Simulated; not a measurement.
# What PBE and MP2 cost for Cs4Cl4

Cs4Cl4 has 8 atoms, and is taken here as neutral and with spin multiplicity 5, which need not be its ground state. A run at the MP2/def2-TZVP level (264 basis functions) needed 33 s, on 4 threads of an Arm Neoverse N1, building on an earlier run. Every run below took under five minutes.

Neighbour distances: Cs–Cs 4.51 to 5.51 Å, Cs–Cl 3.44 to 3.61 Å. Single points, computed with an electronic-structure code. Settings: def2-TZVP (264 functions); unrestricted; no search from other starts; core potential; started from an earlier run. Hardware for each run: 4 threads of an Arm Neoverse N1.
- PBE-D4: 28 s; energy −1920.93840 hartree
- B97M-V: 2.1 min; energy −1921.23096 hartree
- r²SCAN-D4: 67 s; energy −1921.57596 hartree
- LC-ωPBE: 64 s; energy −1921.21281 hartree
- PBE0-D4: 49 s; energy −1921.04539 hartree
- MP2 (20 frozen orbitals): 33 s; energy −1918.83477 hartree, correlation energy −1.18758 hartree

No ratio to PBE-D4 is drawn for the higher levels, because of a start from an earlier run.

The MP2 run was launched with `dft run in.yaml --threads 4 --pin off --events-out ev --progress --plain --max-ram 8704MiB`.

Each time is the wall time of a single run on a host shared with other jobs, which makes it rough. The times of the program are those of a development build of December 2026. The results hold for the settings shown, and need not be converged.
